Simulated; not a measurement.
# What PBE and CCSD(T) cost for AlBH2Cl

AlBH2Cl has 5 atoms, and is taken here as neutral and with spin multiplicity 2. A run at the CCSD(T)/def2-TZVPP level (143 basis functions) took 90 s, on 2 threads of an Intel Xeon Platinum 8175M (Skylake). Every run below took under five minutes.

Neighbour distances: B–Cl 1.70 Å, Al–B 2.17 Å, H–H 0.75 Å. No bond of normal length joins AlBCl and H2, which come within 3.44 Å. Single points, run with an electronic-structure code. Settings: def2-TZVPP (143 functions); unrestricted. Each one ran with 2 threads of an Intel Xeon Platinum 8175M (Skylake).

| Method | Energy (hartree) | Correlation energy (hartree) | Wall time | Notes |
| --- | --- | --- | --- | --- |
| PBE-D4 | −728.23835 | – | 36 s |  |
| r²SCAN-D4 | −728.52383 | – | 1.9 min |  |
| B3LYP-D4 | −728.65552 | – | 33 s |  |
| PBE0-D4 | −728.29983 | – | 35 s |  |
| ωB97M-V | −728.54455 | – | 68 s |  |
| CCSD(T) | −727.60510 | −0.40380 | 90 s | 11 frozen orbitals |

No ratio to PBE-D4 is drawn for the higher levels, because of different settings or searches for a lower state. ⟨S²⟩ of the unrestricted determinant reaches 1.09, against 0.75 for a pure spin state. The T1 diagnostic reaches 0.063, so coupled cluster is less dependable here than usual.

The CCSD(T) run was launched with `dft run in.yaml --threads 2 --pin off --events-out ev --progress --plain --max-ram 4352MiB`.

Each time is the wall time of a single run on a shared host, where other jobs can slow it. The times of the program are those of a development build of December 2026. Unless noted, its times include a search for a lower state from other starts. Results belong to these settings; their convergence is not shown here.
